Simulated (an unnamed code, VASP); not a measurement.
Cs7MnSn8I24: results and run times by method

The system is a supercell of composition Cs7MnSn8I24. A run at the HSE06 level (40 atoms, 1×1×1 shifted k mesh) needed 2.1 min in the unnamed code, on one NVIDIA GB200 GPU and 8 threads of an Arm Neoverse V2.

Cell: 40 atoms, edges of 12.314 Å, angles of 90°, 46.69 Å³ per atom. Single point with forces, populations and analysis of states, run with the unnamed code. Settings: plane waves to 420 eV with PAW; a 1×1×1 shifted k mesh; no spin polarisation; symmetry off. HSE06 took 2.1 min on one NVIDIA GB200 GPU and 8 threads of an Arm Neoverse V2. Result: gap 1.53 eV, largest force 0.686 eV/Å.

The forces show that the atoms are well away from equilibrium.

The cell is the same as above. Single point with forces and stress, run with VASP 6.6.1. Settings: plane waves to 400 eV with PAW (Cs_sv, I, Mn_pv, Sn_d); a 1×1×1 shifted k mesh; no spin polarisation; symmetry off. PBEsol result: no gap, pressure −0.4 GPa, largest force 0.028 eV/Å.

A busy host probably lengthened the run of PBEsol.

The HSE06 run was launched with:
    dft run in.yaml --threads 8 --pin off --max-ram 118750MiB --runs-dir r --events-out ev --progress --plain --backend cuda --devices 0, --max-vram 170GiB

Times are wall-clock times, each measured once on a host shared with other jobs, which makes it rough. Other jobs may have used the GPU too. The times of the unnamed code are those of a development build of December 2026. Gaps lie between the cell's highest filled and lowest empty level on the k mesh. The 1×1×1 mesh is coarse, and a denser one would cost more. The results hold for the settings shown, and need not be converged.
